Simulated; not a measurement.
# WCl2: results and run times by method

The system is a crystal of composition WCl2. A run at the r²SCAN level (3 atoms, 16×16×16 k mesh) took 3.5 min, on 1 thread of an AMD EPYC (Zen 3).

Cell: 3 atoms, space group Immm, edges of 8.144 Å, angles of 158.6°, 159.2° and 30°, 23.34 Å³ per atom. Single points with forces and stress, computed with an electronic-structure code. Settings: a 16×16×16 k mesh; no spin polarisation. Each one ran with 1 thread of an AMD EPYC (Zen 3).

| Method | Basis | Gap (eV) | Pressure (GPa) | Largest force (eV/Å) | Wall time | Notes |
| --- | --- | --- | --- | --- | --- | --- |
| PBE | PAW, 420 eV | none | 0.0 | 0.001 | 6.3 min | also bands on a path, DOS, Bader charges, populations and fields on a grid |
| r²SCAN | PAW, 500 eV | none | −1.2 | 0.132 | 3.5 min |  |

No ratio is drawn from the two times, since the runs differ in settings.

The r²SCAN run was launched with `dft run input.yaml --threads 1 --pin off --max-ram 2560MiB --backend cpu --events-out ev --progress --plain --runs-dir out`.

Times are wall-clock times, each measured once on a shared host, where other jobs can slow it. The program was a development build of December 2026, and later builds may differ in speed. Results belong to these settings; their convergence is not shown here.
